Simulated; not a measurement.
# GeNHF at 10 levels of theory: results, times and hardware

GeNHF has 4 atoms, and is taken here as neutral and with spin multiplicity 2. A run at the CCSDT(Q)/cc-pVDZ level (60 basis functions) finished in 32 s, on one NVIDIA H100 GPU and 2 threads of an AMD EPYC 7R13 (Zen 3). Every run below took under a minute.

Neighbour distances: Ge–F 1.74 Å, Ge–N 1.95 Å, Ge–H 1.57 Å. Single points, computed with an electronic-structure code. Settings: cc-pVDZ (60 functions); unrestricted.

| Method | Energy (hartree) | Correlation energy (hartree) | Dipole (D) | Wall time | Hardware | Notes |
| --- | --- | --- | --- | --- | --- | --- |
| PBE | −2231.57876 | – | – | 3.2 s | 1 thread, AMD EPYC 7R13 (Zen 3) |  |
| r²SCAN | −2231.97365 | – | 2.43 | 13 s | 1 thread, AMD EPYC 7R13 (Zen 3) | also forces |
| HF | −2229.74769 | – | – | 3.7 s | 1 thread, AMD EPYC 7R13 (Zen 3) |  |
| B3LYP | −2232.09518 | – | – | 6.0 s | 1 thread, AMD EPYC 7R13 (Zen 3) |  |
| ωB97M-V | −2231.88966 | – | 2.52 | 12 s | 1 thread, AMD EPYC 7R13 (Zen 3) | also forces |
| ωB97X-V | −2231.79898 | – | – | 17 s | 1 thread, AMD EPYC 7R13 (Zen 3) |  |
| B2PLYP | −2231.50891 | – | – | 8.5 s | 1 thread, AMD EPYC 7R13 (Zen 3) | 16 frozen orbitals |
| RPA@PBE | −2230.31312 | −0.64221 | – | 5.5 s | 1 thread, AMD EPYC 7R13 (Zen 3) | 16 frozen orbitals |
| CCSD(T) | −2230.14929 | −0.40160 | – | 35 s | 1 thread, AMD EPYC 7R13 (Zen 3) | 16 frozen orbitals; also forces |
| CCSDT(Q) | −2230.15485 | −0.40715 | – | 32 s | 1 × NVIDIA H100 + 2 threads, AMD EPYC 7R13 (Zen 3) | 16 frozen orbitals |

No ratio to PBE is drawn for the higher levels, because of different hardware or settings or searches for a lower state. ⟨S²⟩ of the unrestricted determinant reaches 1.70, against 0.75 for a pure spin state. CCSDT(Q) lies 5.56 millihartree below CCSD(T). The T1 diagnostic reaches 0.053, so coupled cluster is less dependable here than usual.

The CCSDT(Q) run was launched with `dft run in.yaml --threads 2 --pin off --events-out ev --progress --plain --max-ram 24576MiB --backend cuda --devices 0, --max-vram 18GiB`.

Times are wall-clock times, each measured once on a shared host, where other jobs can slow it. Other jobs may have used the GPU too. The program was a development build of December 2026, and later builds may differ in speed. Unless noted, its times include a search for a lower state from other starts. The results hold for the settings shown, and need not be converged.
